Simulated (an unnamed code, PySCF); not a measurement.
# The cost of calculations on CH3ClMgO

CH3ClMgO (SMILES C[O][Mg][Cl]) has 7 atoms, and is taken here as neutral and with spin multiplicity 1. A run at the CCSD(T)/def2-TZVPP level (178 basis functions) needed 12 s in the unnamed code, on 4 threads of an Intel Xeon 6975P-C (Granite Rapids).

Neighbour distances: Mg–Cl 2.18 Å, Mg–O 1.75 Å, C–O 1.38 Å, C–H 1.10 Å. Single points, computed with the unnamed code. Each one ran with 4 threads of an Intel Xeon 6975P-C (Granite Rapids).

| Method | Basis | Energy (hartree) | Correlation energy (hartree) | HOMO–LUMO gap (eV) | Dipole (D) | Wall time | Notes |
| --- | --- | --- | --- | --- | --- | --- | --- |
| LDA | def2-TZVPP (178 functions) | −772.22557 | – | 3.74 | – | 0.40 s |  |
| revPBE-D4 | def2-TZVPP (178 functions) | −775.42184 | – | 3.87 | – | 0.60 s |  |
| B97M-V | def2-TZVPP (178 functions) | −775.39284 | – | 4.23 | – | 2.1 s |  |
| r²SCAN-D4 | def2-TZVPP (178 functions) | −775.46391 | – | 4.59 | 1.67 | 1.2 s | also forces |
| BHLYP-D4 | def2-TZVPP (178 functions) | −775.52783 | – | 8.09 | – | 0.90 s |  |
| HSE06-D4 | def2-TZVPP (178 functions) | −775.17570 | – | 5.27 | – | 1.0 s |  |
| PBE0-D4 | def2-TZVPP (178 functions) | −775.19501 | – | 6.04 | – | 0.80 s |  |
| PBE-QIDH | def2-TZVPP (178 functions) | −775.06188 | – | – | – | 1.4 s | 8 frozen orbitals |
| MP2 | def2-QZVPP (337 functions) | −774.67799 | −0.88929 | – | – | 4.8 s | 8 frozen orbitals |
| RPA@PBE | def2-TZVPP (178 functions) | −774.98114 | −1.26028 | – | – | 1.5 s | 8 frozen orbitals |
| CCSD(T) | def2-TZVPP (178 functions) | −774.61780 | −0.85771 | – | – | 12 s | 8 frozen orbitals |

With matching settings and hardware, PBE-QIDH/def2-TZVPP took about 0.64 times as long as B97M-V/def2-TZVPP, RPA@PBE/def2-TZVPP about 0.71 times and CCSD(T)/def2-TZVPP about 5.7 times. A ratio under one can come from fewer iterations or a quieter host. No ratio to B97M-V/def2-TZVPP is drawn for BHLYP-D4/def2-TZVPP, PBE0-D4/def2-TZVPP or MP2/def2-QZVPP, because of different settings or a very short run.

Neighbour distances: Mg–Cl 2.18 Å, Mg–O 1.75 Å, C–O 1.38 Å, C–H 1.10 Å. Single points, run with PySCF 2.14.0. Settings: def2-TZVPP (178 functions); density fitting. Hardware for each run: 2 threads of an Intel Xeon 6975P-C (Granite Rapids).

| Method | Energy (hartree) | Correlation energy (hartree) | HOMO–LUMO gap (eV) | Dipole (D) | Notes |
| --- | --- | --- | --- | --- | --- |
| PBE-D4 | −775.13256 | – | 3.80 | 1.57 |  |
| r²SCAN-D4 | −775.46402 | – | 4.59 | 1.67 |  |
| PBE0-D4 | −775.19506 | – | 6.04 | 1.64 |  |
| B2PLYP | −775.29308 | – | – | – | 9 frozen orbitals |
| MP2 | −774.52368 | −0.76366 | – | – | 9 frozen orbitals |
| CCSD(T) | −774.58411 | −0.82409 | – | – | 9 frozen orbitals |

MP2 gives 93 % of the correlation energy of CCSD(T).

The CCSD(T)/def2-TZVPP (unnamed code) run was launched with `dft run in.yaml --threads 4 --pin off --events-out ev --progress --plain --max-ram 10444MiB`.

Each time is the wall time of a single run on a shared host, where other jobs can slow it. The unnamed code was a development build of December 2026, and later builds may differ in speed. Unless noted, its times include a search for a lower state from other starts. The results hold for the settings shown, and need not be converged.
